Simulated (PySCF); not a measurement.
# The cost of calculations on C6H14O

C6H14O (SMILES CCOCC(C)C) has 21 atoms, and is taken here as neutral and with spin multiplicity 1. An NMR calculation at the PBE0/pcSseg-1 level (189 basis functions) took 24 s in PySCF, on 1 thread of an Intel Xeon Platinum 8581C (Emerald Rapids).

Neighbour distances: C–O 1.40 Å, C–C 1.52 Å, C–H 1.10 to 1.11 Å. NMR calculations, computed with PySCF 2.14.0 (with in-house routines). Settings: pcSseg-1 (189 functions); density fitting; continuum solvent, chloroform. Each one ran with 1 thread of an Intel Xeon Platinum 8581C (Emerald Rapids).
- PBE0 (also field gradients): 24 s; mean C shielding 146.5 ppm, mean H shielding 29.58 ppm, HOMO–LUMO gap 8.89 eV
- WP04: 22 s; mean C shielding 133.1 ppm, mean H shielding 29.91 ppm, HOMO–LUMO gap 8.52 eV
- ωB97X-D: 32 s; mean C shielding 146.7 ppm, mean H shielding 29.70 ppm, HOMO–LUMO gap 12.63 eV

No ratio to PBE0 is drawn for WP04 or ωB97X-D, since the runs differ in settings.

Each time is the wall time of a single run on a host shared with other jobs, which makes it rough. Results belong to these settings; their convergence is not shown here.
